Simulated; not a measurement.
# MoHOClF4: results and run times by method

MoHOClF4 has 8 atoms, and is taken here as neutral and with spin multiplicity 1. A run at the r²SCAN-D4/def2-SVP level (124 basis functions) finished in 3.9 s, on 2 threads of an Arm Neoverse V1. Every run below took under ten seconds.

Neighbour distances: Mo–Cl 2.15 Å, Mo–F 1.75 to 1.79 Å, Mo–O 1.65 Å, F–H 0.96 Å. No bond of normal length joins MoOClF3 and HF, which come within 1.70 Å. Single points, computed with an electronic-structure code. Hardware for each run: 2 threads of an Arm Neoverse V1.

| Method | Basis | Energy (hartree) | HOMO–LUMO gap (eV) | Wall time | Notes |
| --- | --- | --- | --- | --- | --- |
| r²SCAN-D4 | def2-SVP (124 functions) | −1003.09049 | 3.50 | 3.9 s | no search from other starts; core potential |
| HF | STO-3G (62 functions) | −4857.27503 | – | 0.87 s |  |

No cost ratio is given, since the runs differ in settings.

The r²SCAN-D4/def2-SVP run was launched with `dft run input.yaml --threads 2 --pin off --max-ram 5220MiB --events-out events.jsonl --progress --plain --runs-dir runs`.

Times are wall-clock times, each measured once on a host shared with other jobs, which makes it rough. The times of the program are those of a development build of December 2026. Unless noted, its times include a search for a lower state from other starts. The results hold for the settings shown, and need not be converged.
